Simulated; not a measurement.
# The cost of calculations on CH5LiSSi

CH5LiSSi has 9 atoms, and is taken here as neutral and with spin multiplicity 1. A run at the CCSD(T)/def2-TZVPP level (204 basis functions) finished in 45 s, on 2 threads of an Intel Xeon Platinum 8175M (Skylake). Every run below took under a minute.

Neighbour distances include: Si–S 2.20 Å, C–S 1.67 Å, Li–C 1.88 Å, S–H 1.41 Å. Single points, run with an electronic-structure code. Settings: def2-TZVPP (204 functions). Each one ran with 2 threads of an Intel Xeon Platinum 8175M (Skylake).
- PBE-D4: 2.8 s; energy −735.85553 hartree
- r²SCAN-D4: 4.7 s; energy −736.16724 hartree
- B3LYP-D4: 3.4 s; energy −736.31261 hartree
- PBE0-D4: 3.7 s; energy −735.92171 hartree, HOMO–LUMO gap 3.16 eV
- ωB97M-V: 11 s; energy −736.16088 hartree
- CCSD(T) (11 frozen orbitals): 45 s; energy −735.21531 hartree, correlation energy −0.61337 hartree

On like hardware and at like settings, r²SCAN-D4 took about 1.7 times as long as PBE-D4, ωB97M-V about 4.0 times and CCSD(T) about 16 times.

The CCSD(T) run was launched with `dft run in.yaml --threads 2 --pin off --events-out ev --progress --plain --max-ram 4352MiB`.

Each time is the wall time of a single run on a host shared with other jobs, which makes it rough. The program was a development build of December 2026, and later builds may differ in speed. Unless noted, its times include a search for a lower state from other starts. Results belong to these settings; their convergence is not shown here.
